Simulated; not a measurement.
Al7 at 8 levels of theory: results, times and hardware

Al7 has 7 atoms, and is taken here as neutral and with spin multiplicity 2. A run at the CCSD(T)/def2-SVP level (126 basis functions) finished in 12 s, on 4 threads of an Intel Xeon 6975P-C (Granite Rapids), building on an earlier run. Every run below took under a minute.

Neighbour distances: Al–Al 2.57 to 2.89 Å. Single points, run with an electronic-structure code. Settings: unrestricted; no search from other starts; started from an earlier run. Each run used 4 threads of an Intel Xeon 6975P-C (Granite Rapids).

Method     Basis                      Energy (hartree)  Correlation energy (hartree)  Dipole (D)  Wall time  Notes
PBE-D4     def2-TZVP (259 functions)  −1696.19006       –                             –           5.0 s
r²SCAN-D4  def2-TZVP (259 functions)  −1696.91218       –                             –           15 s
B3LYP-D4   def2-TZVP (259 functions)  −1697.20559       –                             –           15 s
PBE0-D4    def2-TZVP (259 functions)  −1696.31636       –                             0.72        24 s       also forces
ωB97X-V    def2-TZVP (259 functions)  −1696.72821       –                             –           36 s
MP2        def2-TZVP (259 functions)  −1693.91127       −0.52357                      –           12 s       35 frozen orbitals
RPA@PBE    def2-TZVP (259 functions)  −1694.24134       −0.94168                      –           8.5 s      35 frozen orbitals
CCSD(T)    def2-SVP (126 functions)   −1693.32621       −0.53472                      –           12 s       35 frozen orbitals

No ratio to PBE-D4/def2-TZVP is drawn for the higher levels, because of different settings or a start from an earlier run. ⟨S²⟩ of the unrestricted determinant reaches 2.37, against 0.75 for a pure spin state. The T1 diagnostic reaches 0.100, so coupled cluster is less dependable here than usual.

The CCSD(T)/def2-SVP run was launched with:
    dft run in.yaml --threads 4 --pin off --events-out ev --progress --plain --max-ram 4787MiB

Times are wall-clock times, each measured once on a host shared with other jobs, which makes it rough. The program was a development build of December 2026, and later builds may differ in speed. Results belong to these settings; their convergence is not shown here.
